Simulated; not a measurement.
# C2H6B2: results and run times by method

C2H6B2 has 10 atoms, and is taken here as neutral and with spin multiplicity 1. A run at the CCSD(T)/def2-TZVPP level (208 basis functions) took 75 s, on 2 threads of an Arm Neoverse V1. Every run below took under five minutes.

Neighbour distances: B–C 1.47 to 1.60 Å, B–B 1.55 Å, C–H 1.09 to 1.14 Å, B–H 1.19 to 1.43 Å. Single points, run with an electronic-structure code. Settings: def2-TZVPP (208 functions). Each run used 2 threads of an Arm Neoverse V1.
- PBE-D4: 2.6 s; energy −129.30040 hartree
- r²SCAN-D4: 4.7 s; energy −129.40965 hartree
- B3LYP-D4: 3.0 s; energy −129.51672 hartree
- PBE0-D4: 3.0 s; energy −129.32601 hartree, HOMO–LUMO gap 6.55 eV
- ωB97M-V: 11 s; energy −129.41765 hartree
- CCSD(T) (4 frozen orbitals): 75 s; energy −129.16966 hartree, correlation energy −0.61549 hartree

On like hardware and at like settings, r²SCAN-D4 took about 1.8 times as long as PBE-D4, ωB97M-V about 4.3 times and CCSD(T) about 29 times.

The CCSD(T) run was launched with `dft run in.yaml --threads 2 --pin off --events-out ev --progress --plain --max-ram 4352MiB`.

Each time is the wall time of a single run on a host shared with other jobs, which makes it rough. The times of the program are those of a development build of December 2026. Unless noted, its times include a search for a lower state from other starts. Results belong to these settings; their convergence is not shown here.
